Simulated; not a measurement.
# What r²SCAN and CCSD(T) cost for BGeNH5OCl

BGeNH5OCl (SMILES OB(Cl)[NH][GeH3]) has 10 atoms, and is taken here as neutral and with spin multiplicity 3, which need not be its ground state. A run at the CCSD(T)/cc-pVDZ level (112 basis functions) took 46 s, on 4 threads of an Arm Neoverse V2. Every run below took under a minute.

Neighbour distances include: Ge–N 1.86 Å, B–Cl 1.78 Å, B–O 1.36 Å, B–N 1.40 Å. Single point, run with an electronic-structure code. Settings: cc-pVDZ (112 functions); unrestricted. CCSD(T) (22 frozen orbitals) took 46 s on 4 threads of an Arm Neoverse V2. Result: energy −2692.38952 hartree, correlation energy −0.72658 hartree.

Another geometry was used too. Neighbour distances include: Ge–N 1.83 Å, B–Cl 1.75 Å, B–O 1.35 Å, B–N 1.39 Å. Single point, computed with an electronic-structure code. Settings: def2-SVP (117 functions); unrestricted; no search from other starts. r²SCAN-D4 took 9.9 s on 2 threads of an Intel Xeon Platinum 8259CL (Cascade Lake). Result: energy −2694.30017 hartree.

The CCSD(T)/cc-pVDZ run was launched with `dft run in.yaml --threads 4 --pin off --events-out ev --progress --plain --max-ram 10444MiB`.

Each time is the wall time of a single run on a host shared with other jobs, which makes it rough. The times of the program are those of a development build of December 2026. Unless noted, its times include a search for a lower state from other starts. Results belong to these settings; their convergence is not shown here.
